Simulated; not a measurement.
# CaZnF4 at 6 levels of theory: results, times and hardware

The system is a crystal of composition CaZnF4. A run at the HSE06 level (12 atoms, 4×4×4 k mesh) finished in 6.1 min, on 4 threads of an Arm Neoverse N1. Every run below took under ten minutes.

Cell: 12 atoms, space group I4_1/a, edges of 6.633 Å, angles of 133.3°, 133.3° and 68.2°, 12.65 Å³ per atom. Single points with forces, stress and bands on a path, computed with an electronic-structure code. Settings: no spin polarisation. Hardware for each run: 4 threads of an Arm Neoverse N1.

| Method | Basis | k mesh | Gap (eV) | Pressure (GPa) | Largest force (eV/Å) | Wall time | Notes |
| --- | --- | --- | --- | --- | --- | --- | --- |
| PBE | PAW, 420 eV | 8×8×8 | 5.39 | 4.6 | 0.178 | 31 s |  |
| r²SCAN | PAW, 500 eV | 8×8×8 | 6.05 | 0.0 | 0.000 | 59 s |  |
| HF | PAW, 420 eV | 4×4×4 | 18.10 | 3.7 | 0.103 | 6.9 min | also fields on a grid |
| HSE06 | PAW, 420 eV | 4×4×4 | 7.76 | 1.9 | 0.018 | 6.1 min |  |
| PBE0 | PAW, 420 eV | 4×4×4 | 8.51 | 1.7 | 0.015 | 6.2 min |  |

No ratio to PBE is drawn for r²SCAN, HSE06 or PBE0, since the runs differ in settings.

Starting cell: 12 atoms, space group I4_1/a, edges of 6.769 Å, angles of 133.5°, 133.5° and 67.9°, 13.37 Å³ per atom. Relaxations of cell and atoms, run with an electronic-structure code. Settings: a 6×6×6 k mesh; no spin polarisation. Each run used 4 threads of an Arm Neoverse N1.

| Method | Basis | Relaxed volume (Å³/atom) | Gap (eV) | Wall time |
| --- | --- | --- | --- | --- |
| PBEsol | PAW, 420 eV | 12.63 | 5.23 | 71 s |
| r²SCAN | PAW, 500 eV | 12.65 | 6.05 | 2.7 min |

No cost ratio is given, since the runs differ in settings.

The HSE06 run was launched with `dft run input.yaml --threads 4 --pin off --max-ram 7372MiB --backend cpu --events-out ev --progress --plain --runs-dir out`.

Times are wall-clock times, each measured once on a host shared with other jobs, which makes it rough. The program was a development build of December 2026, and later builds may differ in speed. Gaps are read on the k mesh, which can miss the band edges. Results belong to these settings; their convergence is not shown here.
